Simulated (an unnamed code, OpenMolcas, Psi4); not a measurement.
# The cost of calculations on GaNH3

GaNH3 has 5 atoms, and is taken here as neutral and with spin multiplicity 4, which need not be its ground state. A run at the CCSDT(Q)/cc-pVTZ level (115 basis functions) needed 42 s in the unnamed code, on one NVIDIA H100 GPU and 2 threads of an AMD EPYC 7R13 (Zen 3).

Neighbour distances: Ga–N 1.83 Å, Ga–H 1.59 Å, N–H 1.01 Å. Single points, computed with the unnamed code. Settings: cc-pVTZ (115 functions); unrestricted.

| Method | Energy (hartree) | Correlation energy (hartree) | Wall time | Hardware | Notes |
| --- | --- | --- | --- | --- | --- |
| PBE | −1980.90052 | – | 23 s | 1 × NVIDIA H100 + 2 threads, AMD EPYC 7R13 (Zen 3) |  |
| revPBE | −1981.10942 | – | 20 s | 1 × NVIDIA H100 + 2 threads, AMD EPYC 7R13 (Zen 3) |  |
| r²SCAN | −1981.23309 | – | 9.5 s | 1 × NVIDIA H100 + 2 threads, AMD EPYC 7R13 (Zen 3) |  |
| HF | −1979.36062 | – | 2.0 s | 1 thread, AMD EPYC 7R13 (Zen 3) |  |
| B3LYP | −1981.31944 | – | 11 s | 1 × NVIDIA H100 + 2 threads, AMD EPYC 7R13 (Zen 3) |  |
| PBE0 | −1980.95189 | – | 7.5 s | 1 × NVIDIA H100 + 2 threads, AMD EPYC 7R13 (Zen 3) |  |
| ωB97M-V | −1981.12881 | – | 6.0 s | 1 × NVIDIA H100 + 2 threads, AMD EPYC 7R13 (Zen 3) |  |
| B2PLYP | −1980.80459 | – | 7.5 s | 1 × NVIDIA H100 + 2 threads, AMD EPYC 7R13 (Zen 3) | 15 frozen orbitals |
| RPA@PBE | −1979.77000 | −0.45227 | 18 s | 1 × NVIDIA H100 + 2 threads, AMD EPYC 7R13 (Zen 3) | 15 frozen orbitals |
| CCSD(T) | −1979.62682 | −0.26618 | 5.5 s | 1 × NVIDIA H100 + 2 threads, AMD EPYC 7R13 (Zen 3) | 15 frozen orbitals |
| CCSDT(Q) | −1979.62790 | −0.26726 | 42 s | 1 × NVIDIA H100 + 2 threads, AMD EPYC 7R13 (Zen 3) | 15 frozen orbitals |

No ratio to PBE is drawn for the higher levels, because of searches for a lower state. CCSDT(Q) lies 1.08 millihartree below CCSD(T).

Neighbour distances: Ga–N 1.83 Å, Ga–H 1.59 Å, N–H 1.01 Å. Single points, computed with Psi4 1.11. Settings: def2-TZVP (97 functions); unrestricted.

| Method | Energy (hartree) | Correlation energy (hartree) | Dipole (D) | Notes |
| --- | --- | --- | --- | --- |
| PBE | −1980.86538 | – | 5.78 | also forces |
| r²SCAN | −1981.19715 | – | 6.24 | also forces |
| HF | −1979.32252 | – | 6.58 |  |
| HSE06 | −1980.91790 | – | 6.20 | also forces |
| B2PLYP | −1980.81425 | – | – | 10 frozen orbitals; density fitting for correlation |
| MP2 | −1979.69233 | −0.36981 | – | 10 frozen orbitals |
| MP3 | −1979.69980 | −0.37728 | – | 10 frozen orbitals |
| CCSD | −1979.71317 | −0.39065 | – | 10 frozen orbitals |

MP2 gives 95 % of the correlation energy of CCSD.

The geometry is the same as just above. Single points, run with OpenMolcas 26.06. Settings: def2-TZVP (97 functions); unrestricted. Each run used 1 thread of an Arm Neoverse V2.

| Method | Energy (hartree) | Dipole (D) |
| --- | --- | --- |
| PBE | −1980.86537 | 5.79 |
| r²SCAN | −1981.19707 | 6.24 |
| HF | −1979.32252 | 6.58 |
| B3LYP | −1981.28293 | 6.13 |

The CCSDT(Q)/cc-pVTZ run was launched with `dft run in.yaml --threads 2 --pin off --events-out ev --progress --plain --max-ram 24576MiB --backend cuda --devices 0, --max-vram 18GiB`.

Times are wall-clock times, each measured once on a host shared with other jobs, which makes it rough. Other jobs may have used the GPU too. The unnamed code was a development build of December 2026, and later builds may differ in speed. Unless noted, its times include a search for a lower state from other starts. Results belong to these settings; their convergence is not shown here.
